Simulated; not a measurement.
# What ωB97X-V and HSE06 cost for HfH3O3Br

HfH3O3Br has 8 atoms, and is taken here with a charge of −1 and with spin multiplicity 2. A run at the HSE06-D3(BJ)-ATM/def2-TZVP level (199 basis functions) finished in 26 s, on 4 threads of an Arm Neoverse V2. Every run below took under five minutes.

Neighbour distances: Hf–Br 2.54 Å, Hf–O 1.91 Å, O–H 0.95 Å. Single points, computed with an electronic-structure code. Settings: unrestricted. Each run used 4 threads of an Arm Neoverse V2.

| Method | Basis | Energy (hartree) | Wall time | Notes |
| --- | --- | --- | --- | --- |
| HSE06-D3(BJ)-ATM | def2-TZVP (199 functions) | −2849.45245 | 26 s | core potential; also forces |
| ωB97X-V | x2c-TZVPPall (280 functions) | −17914.23833 | 2.4 min |  |

No ratio is drawn from the two times, since the runs differ in settings.

The HSE06-D3(BJ)-ATM/def2-TZVP run was launched with `dft run in.yaml --threads 4 --pin off --events-out ev --progress --plain --max-ram 10444MiB`.

Times are wall-clock times, each measured once on a host shared with other jobs, which makes it rough. The program was a development build of December 2026, and later builds may differ in speed. Unless noted, its times include a search for a lower state from other starts. The results hold for the settings shown, and need not be converged.
